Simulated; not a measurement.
# How long does HSE06 take for Hf32O63F?

The system is a supercell of composition Hf32O63F. A run at the HSE06 level (96 atoms, 1×1×1 shifted k mesh) took 2.0 min, on one NVIDIA GB200 GPU and 8 threads of an Arm Neoverse V2.

Cell: 96 atoms, edges of 10.589, 11.438 and 10.203 Å, angles of 90°, 90° and 62.4°, 11.41 Å³ per atom. Single points with forces, computed with an electronic-structure code. Settings: a 1×1×1 k mesh; spin-polarised; total moment held. Hardware for each run: one NVIDIA H100 GPU and 4 threads of an AMD EPYC 7R13 (Zen 3).
- PBE (plane waves to 420 eV with PAW (an earlier set); started from an earlier run): 7.6 s; gap 0.08 eV, largest force 0.019 eV/Å, net moment 1.00 μB
- r²SCAN (plane waves to 500 eV with PAW (an earlier set)): 12 s; gap 0.10 eV, largest force 0.100 eV/Å, net moment 1.00 μB

No ratio is drawn from the two times, since the runs differ in settings.

Another structure of this composition: 96 atoms, edges of 10.192, 10.353 and 10.541 Å, angles of 90°, 99.6° and 90°, 11.42 Å³ per atom. Single point with forces, populations and analysis of states, computed with an electronic-structure code. Settings: plane waves to 420 eV with PAW; a 1×1×1 shifted k mesh; spin-polarised; symmetry off. HSE06 took 2.0 min on one NVIDIA GB200 GPU and 8 threads of an Arm Neoverse V2. Result: gap 0.25 eV, largest force 0.229 eV/Å, net moment 1.00 μB.

At one k point in this cell, the results of HSE06 may be off.

The HSE06 run was launched with `dft run in.yaml --threads 8 --pin off --max-ram 118750MiB --runs-dir r --events-out ev --progress --plain --backend cuda --devices 0, --max-vram 170GiB`.

Each time is the wall time of a single run on a shared host, where other jobs can slow it. Other jobs may have used the GPU too. The program was a development build of December 2026, and later builds may differ in speed. With spin, its times can include a search for a lower state. Gaps lie between the cell's highest filled and lowest empty level on the k mesh. The results hold for the settings shown, and need not be converged.
